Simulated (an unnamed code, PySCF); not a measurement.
# C7H8O at 13 levels of theory: results, times and hardware

C7H8O (SMILES OCc1ccccc1) has 16 atoms, and is taken here as neutral and with spin multiplicity 1. A run at the CCSD(T)/def2-TZVPP level (360 basis functions) took 20 s in the unnamed code, on one NVIDIA H100 GPU and 2 threads of an AMD EPYC 7R13 (Zen 3).

Neighbour distances: C–O 1.41 Å, C–C 1.39 to 1.50 Å, O–H 0.96 Å, C–H 1.08 to 1.10 Å. Single points, run with the unnamed code. Each run used one NVIDIA H100 GPU and 2 threads of an AMD EPYC 7R13 (Zen 3).

| Method | Basis | Energy (hartree) | Correlation energy (hartree) | HOMO–LUMO gap (eV) | Dipole (D) | Wall time | Notes |
| --- | --- | --- | --- | --- | --- | --- | --- |
| LDA | def2-TZVPP (360 functions) | −343.86035 | – | 4.71 | – | 13 s |  |
| revPBE-D4 | def2-TZVPP (360 functions) | −346.85655 | – | 4.80 | – | 6.5 s |  |
| B97M-V | def2-TZVPP (360 functions) | −346.90330 | – | 5.25 | – | 9.5 s |  |
| r²SCAN-D4 | def2-TZVPP (360 functions) | −346.71500 | – | 5.18 | 1.38 | 7.0 s | also forces |
| BHLYP-D4 | def2-TZVPP (360 functions) | −346.72077 | – | 8.62 | – | 4.0 s |  |
| HSE06-D4 | def2-TZVPP (360 functions) | −346.49377 | – | 6.01 | – | 6.5 s |  |
| PBE0-D4 | def2-TZVPP (360 functions) | −346.51372 | – | 6.78 | – | 7.5 s |  |
| B2PLYP | def2-TZVPP (360 functions) | −346.61682 | – | – | – | 6.5 s | 8 frozen orbitals |
| MP2 | cc-pVTZ-DK (352 functions) | −346.22448 | −1.35945 | – | – | 12 s | 8 frozen orbitals; also forces |
| RPA@PBE | def2-TZVPP (360 functions) | −346.79446 | −2.14214 | – | – | 4.5 s | 8 frozen orbitals |
| CCSD(T) | def2-TZVPP (360 functions) | −346.17760 | −1.45478 | – | – | 20 s | 8 frozen orbitals |

No ratio to LDA/def2-TZVPP is drawn for the higher levels, because of different settings or a GPU on a shared host.

Neighbour distances: C–O 1.41 Å, C–C 1.39 to 1.50 Å, O–H 0.96 Å, C–H 1.08 to 1.10 Å. NMR calculations, run with PySCF 2.14.0 (with in-house routines). Settings: pcSseg-2 (400 functions); density fitting. Each one ran with 2 threads of an Intel Xeon at 2.5 GHz.

| Method | Mean C shielding (ppm) | Mean H shielding (ppm) | HOMO–LUMO gap (eV) |
| --- | --- | --- | --- |
| KT3 | 62.8 | 25.72 | 4.86 |
| ωB97X-D | 54.6 | 25.53 | 10.25 |

On like hardware and at like settings, ωB97X-D took about as long as KT3.

The CCSD(T)/def2-TZVPP run was launched with `dft run in.yaml --threads 2 --pin off --events-out ev --progress --plain --max-ram 32768MiB --backend cuda --devices 0, --max-vram 18GiB`.

Times are wall-clock times, each measured once on a shared host, where other jobs can slow it. Other jobs may have used the GPU too. The unnamed code was a development build of December 2026, and later builds may differ in speed. Unless noted, its times include a search for a lower state from other starts. The results hold for the settings shown, and need not be converged.
